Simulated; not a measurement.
# CsN2H5 at 2 levels of theory: results, times and hardware

The system is a periodic cell of composition CsN2H5. A run at the r²SCAN level (32 atoms, 4×5×3 k mesh) needed 2.0 min, on 1 thread of an Arm Neoverse V2. Every run below took under five minutes.

Cell: 32 atoms, space group Pnma, edges of 7.175, 5.323 and 9.928 Å, angles of 90°, 11.85 Å³ per atom. Single points with forces and stress, computed with an electronic-structure code. Settings: no spin polarisation. Each one ran with 1 thread of an Arm Neoverse V2.

| Method | Basis | k mesh | Gap (eV) | Pressure (GPa) | Largest force (eV/Å) | Wall time | Notes |
| --- | --- | --- | --- | --- | --- | --- | --- |
| PBE | PAW, 420 eV | 4×4×2 | 2.64 | 1.6 | 0.292 | 26 s |  |
| r²SCAN | PAW, 500 eV | 4×5×3 | 3.13 | −0.2 | 0.102 | 2.0 min | also populations and field gradients |

No cost ratio is given, since the runs differ in settings.

The r²SCAN run was launched with `dft run input.yaml --threads 1 --pin off --max-ram 2560MiB --backend cpu --events-out ev --progress --plain --runs-dir out`.

Each time is the wall time of a single run on a host shared with other jobs, which makes it rough. The times of the program are those of a development build of December 2026. Gaps are read on the k mesh, which can miss the band edges. The results hold for the settings shown, and need not be converged.
